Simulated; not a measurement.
# ThSb2 at 4 levels of theory: results, times and hardware

The system is a crystal of composition ThSb2. A run at the r²SCAN level (6 atoms, 6×6×4 k mesh) took 15 s, on 4 threads of an Arm Neoverse V1. Every run below took under a minute.

Cell: 6 atoms, space group P4/nmm, edges of 4.423, 4.423 and 9.150 Å, angles of 90°, 29.83 Å³ per atom. Single points with forces, stress and populations, run with an electronic-structure code. Settings: a 6×6×4 k mesh; no spin polarisation. Hardware for each run: 4 threads of an Arm Neoverse V1.

| Method | Basis | Gap (eV) | Pressure (GPa) | Largest force (eV/Å) | Wall time | Notes |
| --- | --- | --- | --- | --- | --- | --- |
| LDA | PAW, 420 eV | none | −4.5 | 0.034 | 6.5 s |  |
| PBEsol | PAW, 420 eV | none | −3.1 | 0.035 | 6.6 s |  |
| r²SCAN | PAW, 500 eV | none | 0.0 | 0.044 | 15 s | also fields on a grid |

No ratio to LDA is drawn for r²SCAN, since the runs differ in settings.

Starting cell: 6 atoms, space group P4/nmm, edges of 4.389, 4.389 and 9.021 Å, angles of 90°, 28.97 Å³ per atom. Relaxation at fixed volume, run with an electronic-structure code. Settings: plane waves to 500 eV with PAW; a 6×6×4 k mesh; no spin polarisation. r²SCAN-D3(BJ)-ATM took 23 s on 8 threads of an Arm Neoverse V2. Result: no gap.

The r²SCAN run was launched with `dft run input.yaml --threads 4 --pin off --max-ram 8192MiB --backend cpu --events-out ev --progress --plain --runs-dir out`.

Times are wall-clock times, each measured once on a host shared with other jobs, which makes it rough. The times of the program are those of a development build of December 2026. The results hold for the settings shown, and need not be converged.
